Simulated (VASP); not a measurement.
# How long does r²SCAN take for V3F?

The system is a crystal of composition V3F. A run at the r²SCAN level (8 atoms, 4×4×4 k mesh) needed 6.0 min in VASP, with 1 MPI rank on an Intel Xeon 6975P-C (Granite Rapids). Every run below took under ten minutes.

Cell: 8 atoms, space group R-3c, edges of 5.278, 5.278 and 5.748 Å, angles of 117.3°, 117.3° and 60°, 14.70 Å³ per atom. Single points with forces and stress, run with VASP 6.6.1. Settings: plane waves to 520 eV with PAW (F, V_sv); a 4×4×4 k mesh; no spin polarisation. Each one ran with 1 MPI rank on an Intel Xeon 6975P-C (Granite Rapids).
- PBE+U (U = 3 eV on V): 2.3 min; no gap, pressure −13.2 GPa, largest force 0.818 eV/Å
- r²SCAN: 6.0 min; no gap, pressure −21.5 GPa, largest force 0.730 eV/Å

No ratio is drawn from the two times, since the runs differ in settings. The forces show that the atoms are well away from equilibrium. The time of r²SCAN includes a first step with PBE, which took 66 s. A busy host probably lengthened the runs of PBE+U and r²SCAN.

Each step of the r²SCAN run was launched with `mpirun -np 1 vasp_std > vasp.out`.

Times are wall-clock times, each measured once on a host shared with other jobs, which makes it rough. The results hold for the settings shown, and need not be converged.
